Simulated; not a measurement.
# The cost of calculations on SnSi2H2Cl

SnSi2H2Cl has 6 atoms, and is taken here with a charge of +1 and with spin multiplicity 1. A run at the r²SCAN-D4/def2-SVP level (90 basis functions) took 3.9 s, on 1 thread of an Arm Neoverse V2.

Neighbour distances: Sn–Cl 2.56 Å, Sn–Si 2.69 to 2.71 Å, Si–Cl 2.45 Å, Si–H 1.51 to 1.53 Å. Single points, computed with an electronic-structure code. Hardware for each run: 1 thread of an Arm Neoverse V2.

| Method | Basis | Energy (hartree) | HOMO–LUMO gap (eV) | Wall time | Notes |
| --- | --- | --- | --- | --- | --- |
| r²SCAN-D4 | def2-SVP (90 functions) | −1254.03414 | 1.41 | 3.9 s | no search from other starts; core potential |
| HF | STO-3G (56 functions) | −6990.05243 | – | 1.2 s |  |

No cost ratio is given, since the runs differ in settings.

The r²SCAN-D4/def2-SVP run was launched with `dft run input.yaml --threads 1 --pin off --max-ram 2610MiB --events-out events.jsonl --progress --plain --runs-dir runs`.

Each time is the wall time of a single run on a shared host, where other jobs can slow it. The times of the program are those of a development build of December 2026. Unless noted, its times include a search for a lower state from other starts. Results belong to these settings; their convergence is not shown here.
